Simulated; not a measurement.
Timings for C2H3BS: LDA, CCSD(T) and more

C2H3BS has 7 atoms, and is taken here as neutral and with spin multiplicity 1. A run at the CCSD(T)/def2-TZVPP level (177 basis functions) needed 25 s, on 2 threads of an Intel Xeon Platinum 8259CL (Cascade Lake).

Neighbour distances include: C–S 1.63 Å, B–S 2.01 Å, C–C 1.24 Å, B–C 1.77 to 1.84 Å. Single points, computed with an electronic-structure code. Each one ran with 2 threads of an Intel Xeon Platinum 8259CL (Cascade Lake).

Method     Basis                       Energy (hartree)  Correlation energy (hartree)  HOMO–LUMO gap (eV)  Dipole (D)  Wall time  Notes
LDA        def2-TZVPP (177 functions)  −498.64929        –                             3.52                –           1.2 s
BLYP-D4    def2-TZVPP (177 functions)  −500.98950        –                             3.54                –           2.2 s
B97M-V     def2-TZVPP (177 functions)  −500.93721        –                             4.06                –           7.0 s
r²SCAN-D4  def2-TZVPP (177 functions)  −500.93412        –                             3.94                1.44        3.9 s      also forces
HSE06-D4   def2-TZVPP (177 functions)  −500.74221        –                             4.85                –           3.0 s
PBE0-D4    def2-TZVPP (177 functions)  −500.75614        –                             5.63                –           2.7 s
ωB97X-V    def2-TZVPP (177 functions)  −500.92864        –                             10.06               –           7.0 s
PBE-QIDH   def2-TZVPP (177 functions)  −500.64680        –                             –                   –           4.6 s      8 frozen orbitals
MP2        def2-QZVPP (331 functions)  −500.30539        −0.64307                      –                   –           16 s       8 frozen orbitals
RPA@PBE    def2-TZVPP (177 functions)  −500.58899        −0.98198                      –                   –           3.9 s      8 frozen orbitals
CCSD(T)    def2-TZVPP (177 functions)  −500.30660        −0.65992                      –                   –           25 s       8 frozen orbitals

With matching settings and hardware, PBE-QIDH/def2-TZVPP took about 3.8 times as long as LDA/def2-TZVPP, RPA@PBE/def2-TZVPP about 3.3 times and CCSD(T)/def2-TZVPP about 20 times. No ratio to LDA/def2-TZVPP is drawn for r²SCAN-D4/def2-TZVPP or MP2/def2-QZVPP, since the runs differ in settings.

The CCSD(T)/def2-TZVPP run was launched with:
    dft run in.yaml --threads 2 --pin off --events-out ev --progress --plain --max-ram 4352MiB

Times are wall-clock times, each measured once on a shared host, where other jobs can slow it. The program was a development build of December 2026, and later builds may differ in speed. Unless noted, its times include a search for a lower state from other starts. Results belong to these settings; their convergence is not shown here.
